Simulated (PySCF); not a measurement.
# Timings for C2H7GeNO: KT3 and PBE0

C2H7GeNO (SMILES C[C](=O)[GeH2][NH2]) has 12 atoms, and is taken here as neutral and with spin multiplicity 1. A TDDFT calculation at the PBE0/def2-SVPD level (177 basis functions) took 23 s in PySCF, on 1 thread of an Arm Neoverse V1.

Neighbour distances include: Ge–N 1.82 Å, Ge–C 2.01 Å, C–O 1.20 Å, C–C 1.50 Å. TDDFT calculations with polarisability and fields on a grid, computed with PySCF 2.14.0 (with in-house routines). Settings: def2-SVPD (177 functions); density fitting.

| Method | Lowest singlet excitation (eV) | HOMO–LUMO gap (eV) | Wall time | Hardware | Notes |
| --- | --- | --- | --- | --- | --- |
| KT3 | 3.56 | 3.36 | 19 s | 1 thread, Intel Xeon 6975P-C (Granite Rapids) | 1 singlet; Tamm–Dancoff |
| PBE0 | 3.59 | 5.66 | 23 s | 1 thread, Arm Neoverse V1 | 6 singlets and 2 triplets |

No ratio is drawn from the two times, since the runs differ in hardware and settings.

Each time is the wall time of a single run on a host shared with other jobs, which makes it rough. Results belong to these settings; their convergence is not shown here.
